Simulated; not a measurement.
# The cost of calculations on CdSnN2

The system is a crystal of composition CdSnN2. A run at the HSE06 level (4 atoms, 4×4×2 k mesh) finished in 19 s, on 4 threads of an Intel Xeon Platinum 8259CL (Cascade Lake). Every run below took under a minute.

Cell: 4 atoms, space group P-4m2, edges of 3.448, 3.448 and 5.229 Å, angles of 90°, 15.54 Å³ per atom. Single points with forces and stress, computed with an electronic-structure code. Settings: no spin polarisation.
- PBE (plane waves to 420 eV with PAW; 6×6×4 mesh): 1.6 s on 4 threads of an Intel Xeon Platinum 8259CL (Cascade Lake); no gap, pressure 3.9 GPa, largest force 0.185 eV/Å
- r²SCAN (plane waves to 500 eV with PAW; 6×6×4 mesh): 11 s on 2 threads of an Arm Neoverse N1; no gap, pressure 0.0 GPa, largest force 0.001 eV/Å
- HSE06 (plane waves to 420 eV with PAW; 4×4×2 mesh): 19 s on 4 threads of an Intel Xeon Platinum 8259CL (Cascade Lake); gap 0.34 eV, pressure −1.4 GPa, largest force 0.141 eV/Å

No ratio to PBE is drawn for r²SCAN or HSE06, since the runs differ in hardware or settings.

The HSE06 run was launched with `dft run input.yaml --threads 4 --pin off --max-ram 3686MiB --backend cpu --events-out ev --progress --plain --runs-dir out`.

Each time is the wall time of a single run on a shared host, where other jobs can slow it. The times of the program are those of a development build of December 2026. Gaps are read on the k mesh, which can miss the band edges. Results belong to these settings; their convergence is not shown here.
